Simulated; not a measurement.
# Timings for BeHf7O15: PBE, HSE06 and more

The system is a supercell of composition BeHf7O15. A run at the HSE06 level (23 atoms, 1×1×1 shifted k mesh) needed 9.2 s, on one NVIDIA H100 GPU and 2 threads of an AMD EPYC 7R13 (Zen 3). Every run below took under ten seconds.

Cell: 23 atoms, edges of 7.471, 6.784 and 7.336 Å, angles of 63.8°, 65.7° and 61.7°, 12.35 Å³ per atom. Single points with forces, run with an electronic-structure code. Settings: no spin polarisation. Each one ran with one NVIDIA H100 GPU and 2 threads of an AMD EPYC 7R13 (Zen 3).

| Method | Basis | k mesh | Gap (eV) | Largest force (eV/Å) | Wall time |
| --- | --- | --- | --- | --- | --- |
| PBE | PAW (an earlier set), 420 eV | 2×2×2 shifted | 3.19 | 0.322 | 2.0 s |
| r²SCAN | PAW (an earlier set), 500 eV | 1×1×1 shifted | 3.66 | 0.248 | 2.7 s |
| HSE06 | PAW (an earlier set), 420 eV | 1×1×1 shifted | 4.75 | 0.398 | 9.2 s |

No ratio to PBE is drawn for r²SCAN or HSE06, since the runs differ in settings.

Each time is the wall time of a single run on a host shared with other jobs, which makes it rough. Other jobs may have used the GPU too. The times of the program are those of a development build of December 2026. Gaps lie between the cell's highest filled and lowest empty level on the k mesh. The 1×1×1 mesh is coarse, and a denser one would cost more. The results hold for the settings shown, and need not be converged.
